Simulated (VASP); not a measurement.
# NaAl31HO48 at 2 levels of theory: results, times and hardware

The system is a supercell of composition NaAl31HO48 with a charge of +1 per cell. A run at the r²SCAN level (81 atoms, 1×1×1 k mesh) needed 9.7 min in VASP, on one NVIDIA H100 GPU and 1 MPI rank on an AMD EPYC 7R13 (Zen 3). Every run below took under ten minutes.

Cell: 81 atoms, edges of 10.361 Å, angles of 55.3°, 8.65 Å³ per atom. Single points with forces, stress and populations, run with VASP 6.6.1. Settings: a 1×1×1 k mesh; spin-polarised; total moment held. Hardware for each run: one NVIDIA H100 GPU and 1 MPI rank on an AMD EPYC 7R13 (Zen 3).

| Method | Basis | Largest force (eV/Å) | Net moment (μB) | Wall time |
| --- | --- | --- | --- | --- |
| PBE | PAW (Al, H, Na_pv, O), 520 eV | 0.107 | 2.00 | 2.4 min |
| r²SCAN | PAW (Al, H, Na_pv, O), 580 eV | 0.325 | 2.00 | 9.7 min |

No ratio is drawn from the two times, since the runs differ in settings. The time of r²SCAN includes a first step with PBE, which took 2.7 min. A busy host probably lengthened the run of r²SCAN.

Each step of the r²SCAN run was launched with `mpirun -np 1 vasp_gam > vasp.out`.

Each time is the wall time of a single run on a shared host, where other jobs can slow it. Other jobs may have used the GPU too. The 1×1×1 mesh is coarse, and a denser one would cost more. Results belong to these settings; their convergence is not shown here.
